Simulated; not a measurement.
# Timings for LaSi6N3H18: PBE, PBE0 and more

LaSi6N3H18 has 28 atoms, and is taken here with a charge of +1 and with spin multiplicity 2. A run at the PBE0-D4/def2-SVP level (272 basis functions) needed 35 s, on 4 threads of an Arm Neoverse V1. Every run below took under a minute.

Neighbour distances include: La–Si 3.22 to 3.69 Å, La–N 2.38 Å, Si–N 1.72 to 1.74 Å, La–H 2.63 to 2.64 Å. Single points, computed with an electronic-structure code. Settings: def2-SVP (272 functions); unrestricted; no search from other starts; core potential. Each run used 4 threads of an Arm Neoverse V1.
- PBE-D4 (started from an earlier run): 20 s; energy −1941.77683 hartree
- r²SCAN-D4 (started from an earlier run): 42 s; energy −1942.64174 hartree
- PBE0-D4: 35 s; energy −1941.93738 hartree

No ratio to PBE-D4 is drawn for r²SCAN-D4 or PBE0-D4, because of different settings or a start from an earlier run.

The PBE0-D4 run was launched with `dft run in.yaml --threads 4 --pin off --events-out ev --progress --plain --max-ram 6963MiB`.

Times are wall-clock times, each measured once on a host shared with other jobs, which makes it rough. The program was a development build of December 2026, and later builds may differ in speed. Results belong to these settings; their convergence is not shown here.
